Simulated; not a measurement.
# Ti2NbB3I: results and run times by method

The system is a crystal of composition Ti2NbB3I. A run at the r²SCAN level (7 atoms, 12×12×4 k mesh) needed 73 s, on 1 thread of an Intel Xeon Platinum 8259CL (Cascade Lake). Every run below took under five minutes.

Cell: 7 atoms, space group P3m1, edges of 3.343, 3.343 and 10.617 Å, angles of 90°, 90° and 120°, 14.68 Å³ per atom. Single points with forces and stress, run with an electronic-structure code. Settings: a 12×12×4 k mesh; no spin polarisation. Each run used 1 thread of an Intel Xeon Platinum 8259CL (Cascade Lake).
- PBE (plane waves to 420 eV with PAW; also bands on a path, DOS, Bader charges, populations and fields on a grid): 3.4 min; no gap, pressure 0.0 GPa, largest force 0.006 eV/Å
- r²SCAN (plane waves to 500 eV with PAW): 73 s; no gap, pressure −0.2 GPa, largest force 0.086 eV/Å

No cost ratio is given, since the runs differ in settings.

The r²SCAN run was launched with `dft run input.yaml --threads 1 --pin off --max-ram 2560MiB --backend cpu --events-out ev --progress --plain --runs-dir out`.

Each time is the wall time of a single run on a host shared with other jobs, which makes it rough. The times of the program are those of a development build of December 2026. Results belong to these settings; their convergence is not shown here.
